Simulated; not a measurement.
# Timings for C4H6As2O4W: PBE, MP2 and more

C4H6As2O4W has 17 atoms, and is taken here as neutral and with spin multiplicity 3, which need not be its ground state. A run at the MP2/def2-SVP level (238 basis functions) finished in 28 s, on 4 threads of an Arm Neoverse V1, building on an earlier run. Every run below took under a minute.

Neighbour distances: W–As 2.59 Å, W–C 2.02 to 2.05 Å, C–O 1.15 Å, As–H 1.51 to 1.53 Å. No bond of normal length joins C4H3AsO4W and AsH3, which come within 3.13 Å. Single points, computed with an electronic-structure code. Settings: def2-SVP (238 functions); unrestricted; no search from other starts; core potential; started from an earlier run. Hardware for each run: 4 threads of an Arm Neoverse V1.
- PBE-D4: 11 s; energy −4993.81546 hartree
- r²SCAN-D4: 23 s; energy −4994.70931 hartree
- PBE0-D4: 14 s; energy −4993.86166 hartree
- r²SCAN0-D4: 30 s; energy −4994.52596 hartree
- r²SCANh-D4: 29 s; energy −4994.63437 hartree
- MP2 (26 frozen orbitals): 28 s; energy −4990.37430 hartree, correlation energy −2.09501 hartree

No ratio to PBE-D4 is drawn for the higher levels, because of a start from an earlier run.

The MP2 run was launched with `dft run in.yaml --threads 4 --pin off --events-out ev --progress --plain --max-ram 6963MiB`.

Times are wall-clock times, each measured once on a host shared with other jobs, which makes it rough. The times of the program are those of a development build of December 2026. Results belong to these settings; their convergence is not shown here.
